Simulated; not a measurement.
# C5H11N2: results and run times by method

C5H11N2 (SMILES CN1CCC=[NH+]C1) has 18 atoms, and is taken here with a charge of +1 and with spin multiplicity 1. A run at the CCSD(T)/def2-SVP level (153 basis functions) finished in 38 s, on 4 threads of an Arm Neoverse V1. Every run below took under a minute.

Neighbour distances: C–N 1.29 to 1.53 Å, C–C 1.48 to 1.54 Å, N–H 1.02 Å, C–H 1.10 to 1.11 Å. Single points, run with an electronic-structure code. Each run used 4 threads of an Arm Neoverse V1.
- MP2 (def2-TZVPP, 371 functions; 7 frozen orbitals): 10 s; energy −305.75560 hartree, correlation energy −1.23483 hartree
- CCSD(T) (def2-SVP, 153 functions; 7 frozen orbitals): 38 s; energy −305.30567 hartree, correlation energy −1.11970 hartree

No cost ratio is given, since the runs differ in settings.

Another geometry was used too. Neighbour distances: C–N 1.29 to 1.48 Å, C–C 1.46 to 1.55 Å, N–H 1.02 Å, C–H 1.08 to 1.10 Å. Single point, computed with an electronic-structure code. Settings: def2-SVP (153 functions); no search from other starts. r²SCAN-D4 took 2.1 s on 4 threads of an Arm Neoverse V1. Result: energy −305.98989 hartree.

The CCSD(T)/def2-SVP run was launched with `dft run input.yaml --threads 4 --pin off --max-ram 7830MiB --events-out events.jsonl --progress --plain --runs-dir runs`.

Times are wall-clock times, each measured once on a shared host, where other jobs can slow it. The times of the program are those of a development build of December 2026. Unless noted, its times include a search for a lower state from other starts. The results hold for the settings shown, and need not be converged.
